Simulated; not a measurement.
# C2H3O2Si: results and run times by method

C2H3O2Si has 8 atoms, and is taken here as neutral and with spin multiplicity 2. A run at the MP2/def2-SVP level (89 basis functions) took 4.2 s, on 1 thread of an Intel Xeon Platinum 8259CL (Cascade Lake). Every run below took under a minute.

Neighbour distances include: Si–O 1.74 Å, Si–C 2.18 Å, C–O 1.36 Å, C–C 1.35 Å. Single points, run with an electronic-structure code. Settings: def2-SVP (89 functions); unrestricted. Each run used 1 thread of an Intel Xeon Platinum 8259CL (Cascade Lake).
- PBE: 5.7 s; energy −517.26522 hartree
- r²SCAN: 11 s; energy −517.51706 hartree
- HF: 5.4 s; energy −515.84029 hartree
- B3LYP: 5.4 s; energy −517.67864 hartree
- PBE0-D4: 5.7 s; energy −517.29358 hartree
- MP2 (9 frozen orbitals): 4.2 s; energy −516.53415 hartree, correlation energy −0.69386 hartree

No ratio to PBE is drawn for the higher levels, because of different settings or searches for a lower state.

The MP2 run was launched with `dft run input.yaml --threads 1 --pin off --max-ram 3480MiB --events-out events.jsonl --progress --plain --runs-dir runs`.

Times are wall-clock times, each measured once on a shared host, where other jobs can slow it. The times of the program are those of a development build of December 2026. Unless noted, its times include a search for a lower state from other starts. Results belong to these settings; their convergence is not shown here.
